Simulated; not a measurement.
# Timings for Si2NH5F: HF and r²SCAN

Si2NH5F (SMILES N[SiH2][SiH]F) has 9 atoms, and is taken here as neutral and with spin multiplicity 2. A run at the r²SCAN-D4/def2-SVP level (89 basis functions) needed 1.4 s, on 2 threads of an Intel Xeon 6975P-C (Granite Rapids). Every run below took under ten seconds.

Neighbour distances include: Si–Si 2.29 Å, Si–F 1.64 Å, Si–N 1.73 Å, Si–H 1.47 Å. Single points, run with an electronic-structure code. Settings: unrestricted. Each one ran with 2 threads of an Intel Xeon 6975P-C (Granite Rapids).

| Method | Basis | Energy (hartree) | Wall time | Notes |
| --- | --- | --- | --- | --- |
| r²SCAN-D4 | def2-SVP (89 functions) | −736.17064 | 1.4 s | no search from other starts |
| HF | STO-3G (33 functions) | −725.87139 | 0.12 s |  |

No ratio is drawn from the two times, since the runs differ in settings.

The r²SCAN-D4/def2-SVP run was launched with `dft run input.yaml --threads 2 --pin off --max-ram 4350MiB --events-out events.jsonl --progress --plain --runs-dir runs`.

Times are wall-clock times, each measured once on a shared host, where other jobs can slow it. The times of the program are those of a development build of December 2026. Unless noted, its times include a search for a lower state from other starts. The results hold for the settings shown, and need not be converged.
